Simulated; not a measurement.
# The cost of calculations on C6H7F3

C6H7F3 (SMILES CC=C=CCC(F)(F)F) has 16 atoms, and is taken here as neutral and with spin multiplicity 1. A run at the CCSD(T)/def2-SVP level (161 basis functions) took 64 s, on 4 threads of an Arm Neoverse V2.

Neighbour distances: C–F 1.33 to 1.34 Å, C–C 1.31 to 1.51 Å, C–H 1.10 Å. Single points, run with an electronic-structure code. Each run used 4 threads of an Arm Neoverse V2.

| Method | Basis | Energy (hartree) | Correlation energy (hartree) | Wall time | Notes |
| --- | --- | --- | --- | --- | --- |
| MP2 | def2-TZVPP (377 functions) | −531.49111 | −1.70777 | 9.0 s | 9 frozen orbitals |
| CCSD(T) | def2-SVP (161 functions) | −530.60118 | −1.44744 | 64 s | 9 frozen orbitals |

No ratio is drawn from the two times, since the runs differ in settings.

Another geometry was used too. Neighbour distances: C–F 1.34 to 1.35 Å, C–C 1.30 to 1.52 Å, C–H 1.08 to 1.09 Å. Single point, computed with an electronic-structure code. Settings: def2-SVP (161 functions); no search from other starts. r²SCAN-D4 took 1.8 s on 4 threads of an Arm Neoverse V2. Result: energy −531.67448 hartree.

The CCSD(T)/def2-SVP run was launched with `dft run input.yaml --threads 4 --pin off --max-ram 7830MiB --events-out events.jsonl --progress --plain --runs-dir runs`.

Each time is the wall time of a single run on a shared host, where other jobs can slow it. The times of the program are those of a development build of December 2026. Unless noted, its times include a search for a lower state from other starts. Results belong to these settings; their convergence is not shown here.
